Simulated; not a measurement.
The cost of calculations on GaBNH2

GaBNH2 (SMILES N=[B][GaH+]) has 5 atoms, and is taken here with a charge of +1 and with spin multiplicity 1. A run at the r²SCAN-D4/def2-SVP level (70 basis functions) needed 2.3 s, on 1 thread of an Intel Xeon at 2.5 GHz (Skylake/Cascade Lake). Every run below took under ten seconds.

Neighbour distances: Ga–B 2.04 Å, B–N 1.23 Å, Ga–H 1.59 Å, N–H 1.00 Å. Single points, run with an electronic-structure code. Each run used 1 thread of an Intel Xeon at 2.5 GHz (Skylake/Cascade Lake).

Method     Basis                    Energy (hartree)  HOMO–LUMO gap (eV)  Wall time  Notes
r²SCAN-D4  def2-SVP (70 functions)  −2004.99533       4.07                2.3 s      no search from other starts
HF         STO-3G (30 functions)    −1979.93455       –                   0.46 s

No cost ratio is given, since the runs differ in settings.

The r²SCAN-D4/def2-SVP run was launched with:
    dft run input.yaml --threads 1 --pin off --max-ram 2610MiB --events-out events.jsonl --progress --plain --runs-dir runs

Times are wall-clock times, each measured once on a host shared with other jobs, which makes it rough. The program was a development build of December 2026, and later builds may differ in speed. Unless noted, its times include a search for a lower state from other starts. Results belong to these settings; their convergence is not shown here.
